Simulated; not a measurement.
# C3H5K at 2 levels of theory: results, times and hardware

C3H5K (SMILES [K][CH]1CC1) has 9 atoms, and is taken here as neutral and with spin multiplicity 1. A run at the r²SCAN-D4/def2-SVP level (91 basis functions) finished in 1.9 s, on 2 threads of an Arm Neoverse V2. Every run below took under ten seconds.

Neighbour distances: K–C 2.66 Å, C–C 1.50 Å, C–H 1.08 to 1.10 Å. Single points, run with an electronic-structure code. Each run used 2 threads of an Arm Neoverse V2.

| Method | Basis | Energy (hartree) | Wall time | Notes |
| --- | --- | --- | --- | --- |
| r²SCAN-D4 | def2-SVP (91 functions) | −716.89436 | 1.9 s | no search from other starts |
| HF | STO-3G (33 functions) | −708.11302 | 0.12 s |  |

No cost ratio is given, since the runs differ in settings.

The r²SCAN-D4/def2-SVP run was launched with `dft run input.yaml --threads 2 --pin off --max-ram 4350MiB --events-out events.jsonl --progress --plain --runs-dir runs`.

Each time is the wall time of a single run on a shared host, where other jobs can slow it. The times of the program are those of a development build of December 2026. Unless noted, its times include a search for a lower state from other starts. The results hold for the settings shown, and need not be converged.
